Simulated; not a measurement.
# KRu4O8: results and run times by method

The system is a crystal of composition KRu4O8. A relaxation of the atoms at the r²SCAN level (13 atoms, 6×6×6 k mesh) took 3.7 min, on 2 threads of an Intel Xeon 6975P-C (Granite Rapids), building on an earlier run. Every run below took under five minutes.

Starting cell: 13 atoms, space group I4/m, edges of 7.271 Å, angles of 92.7°, 92.7° and 154.8°, 12.29 Å³ per atom. Relaxation of the atoms, computed with an electronic-structure code. Further output: DOS, Bader charges, populations and fields on a grid. Settings: plane waves to 500 eV with PAW; a 6×6×6 k mesh; no spin polarisation; started from an earlier run. r²SCAN took 3.7 min on 2 threads of an Intel Xeon 6975P-C (Granite Rapids). Result: no gap.

Starting cell: 13 atoms, space group I4/m, edges of 7.198 Å, angles of 92.8°, 92.8° and 154.6°, 12.01 Å³ per atom. Relaxation of cell and atoms, run with an electronic-structure code. Settings: plane waves to 420 eV with PAW; a 12×12×12 k mesh; no spin polarisation. PBE took 1.9 min on 4 threads of an Arm Neoverse V2. Result: relaxed volume 12.04 Å³/atom, no gap.

The r²SCAN run was launched with `dft run input.yaml --threads 2 --pin off --max-ram 3584MiB --backend cpu --events-out ev --progress --plain --runs-dir out`.

Times are wall-clock times, each measured once on a shared host, where other jobs can slow it. The program was a development build of December 2026, and later builds may differ in speed. Results belong to these settings; their convergence is not shown here.
